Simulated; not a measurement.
# C2H3AlBF at 2 levels of theory: results, times and hardware

C2H3AlBF (SMILES [F][Al]1[B]=C[CH2]1) has 8 atoms, and is taken here as neutral and with spin multiplicity 1. A run at the r²SCAN-D4/def2-SVP level (89 basis functions) finished in 4.5 s, on 1 thread of an Intel Xeon at 2.5 GHz (Skylake/Cascade Lake). Every run below took under ten seconds.

Neighbour distances include: Al–F 1.66 Å, Al–C 2.04 Å, Al–B 1.96 Å, C–C 1.53 Å. Single points, run with an electronic-structure code. Each one ran with 1 thread of an Intel Xeon at 2.5 GHz (Skylake/Cascade Lake).
- r²SCAN-D4 (def2-SVP, 89 functions; no search from other starts): 4.5 s; energy −444.72811 hartree
- HF (STO-3G, 32 functions): 0.66 s; energy −437.86307 hartree

No cost ratio is given, since the runs differ in settings.

The r²SCAN-D4/def2-SVP run was launched with `dft run input.yaml --threads 1 --pin off --max-ram 2610MiB --events-out events.jsonl --progress --plain --runs-dir runs`.

Times are wall-clock times, each measured once on a shared host, where other jobs can slow it. The times of the program are those of a development build of December 2026. Unless noted, its times include a search for a lower state from other starts. The results hold for the settings shown, and need not be converged.
